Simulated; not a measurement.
# Timings for C2H2BO: PBE, CCSD(T) and more

C2H2BO has 6 atoms, and is taken here with a charge of +1 and with spin multiplicity 1. A run at the CCSD(T)/def2-TZVPP level (152 basis functions) finished in 19 s, on 2 threads of an Arm Neoverse V1. Every run below took under a minute.

Neighbour distances include: C–O 1.37 Å, B–O 1.22 Å, C–C 1.33 Å, C–H 1.09 Å. Single points, computed with an electronic-structure code. Settings: def2-TZVPP (152 functions). Each one ran with 2 threads of an Arm Neoverse V1.
- PBE-D4: 1.2 s; energy −176.84556 hartree
- r²SCAN-D4: 2.4 s; energy −176.95974 hartree
- B3LYP-D4: 1.7 s; energy −177.08249 hartree
- PBE0-D4: 1.6 s; energy −176.85208 hartree, HOMO–LUMO gap 4.94 eV
- ωB97M-V: 4.9 s; energy −177.01530 hartree
- CCSD(T) (4 frozen orbitals): 19 s; energy −176.70402 hartree, correlation energy −0.61707 hartree

On like hardware and at like settings, r²SCAN-D4 took about 1.9 times as long as PBE-D4, ωB97M-V about 3.9 times and CCSD(T) about 15 times.

The CCSD(T) run was launched with `dft run in.yaml --threads 2 --pin off --events-out ev --progress --plain --max-ram 4352MiB`.

Times are wall-clock times, each measured once on a host shared with other jobs, which makes it rough. The program was a development build of December 2026, and later builds may differ in speed. Unless noted, its times include a search for a lower state from other starts. The results hold for the settings shown, and need not be converged.
